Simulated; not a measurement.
# Timings for Zr31NbO64: PBE, HSE06 and more

The system is a supercell of composition Zr31NbO64 with a charge of −1 per cell. A run at the HSE06 level (96 atoms, 1×1×1 k mesh) took 51 s, on one NVIDIA H100 GPU and 4 threads of an AMD EPYC 7R13 (Zen 3), building on an earlier run. Every run below took under a minute.

Cell: 96 atoms, edges of 10.241, 10.241 and 10.568 Å, angles of 90°, 11.55 Å³ per atom. Single points with forces, run with an electronic-structure code. Settings: spin-polarised; total moment held. Hardware for each run: one NVIDIA H100 GPU and 4 threads of an AMD EPYC 7R13 (Zen 3).

| Method | Basis | k mesh | Gap (eV) | Largest force (eV/Å) | Net moment (μB) | Wall time | Notes |
| --- | --- | --- | --- | --- | --- | --- | --- |
| PBE | PAW (an earlier set), 420 eV | 2×2×2 shifted | 0.48 | 0.216 | 2.00 | 25 s | started from an earlier run; also populations, field gradients and analysis of states |
| r²SCAN | PAW (an earlier set), 500 eV | 1×1×1 | 0.70 | 0.325 | 2.00 | 4.9 s |  |
| HSE06 | PAW (an earlier set), 420 eV | 1×1×1 | 1.64 | 0.536 | 2.00 | 51 s | started from an earlier run; also populations, field gradients and analysis of states |

No ratio to PBE is drawn for r²SCAN or HSE06, since the runs differ in settings.

Each time is the wall time of a single run on a host shared with other jobs, which makes it rough. Other jobs may have used the GPU too. The times of the program are those of a development build of December 2026. With spin, its times can include a search for a lower state. Gaps lie between the cell's highest filled and lowest empty level on the k mesh. The results hold for the settings shown, and need not be converged.
